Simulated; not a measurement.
# Timings for Al2Te2: PBE, B3LYP and more

Al2Te2 has 4 atoms, and is taken here as neutral and with spin multiplicity 5, which need not be its ground state. A run at the B3LYP-D4/def2-TZVP level (174 basis functions) finished in 6.0 s, on 4 threads of an Arm Neoverse V1, building on an earlier run. Every run below took under ten seconds.

Neighbour distances: Al–Te 2.66 Å. Single points, run with an electronic-structure code. Settings: def2-TZVP (174 functions); unrestricted; no search from other starts; core potential; started from an earlier run. Each one ran with 4 threads of an Arm Neoverse V1.

| Method | Energy (hartree) | Wall time |
| --- | --- | --- |
| LDA | −1018.06917 | 1.6 s |
| PBE-D4 | −1020.66135 | 3.5 s |
| r²SCAN-D4 | −1021.09150 | 9.5 s |
| B3LYP-D4 | −1021.14346 | 6.0 s |
| PBE0-D4 | −1020.72894 | 7.0 s |

No ratio to PBE-D4 is drawn for r²SCAN-D4, B3LYP-D4 or PBE0-D4, because of a start from an earlier run.

The B3LYP-D4 run was launched with `dft run in.yaml --threads 4 --pin off --events-out ev --progress --plain --max-ram 4787MiB`.

Each time is the wall time of a single run on a host shared with other jobs, which makes it rough. The program was a development build of December 2026, and later builds may differ in speed. The results hold for the settings shown, and need not be converged.
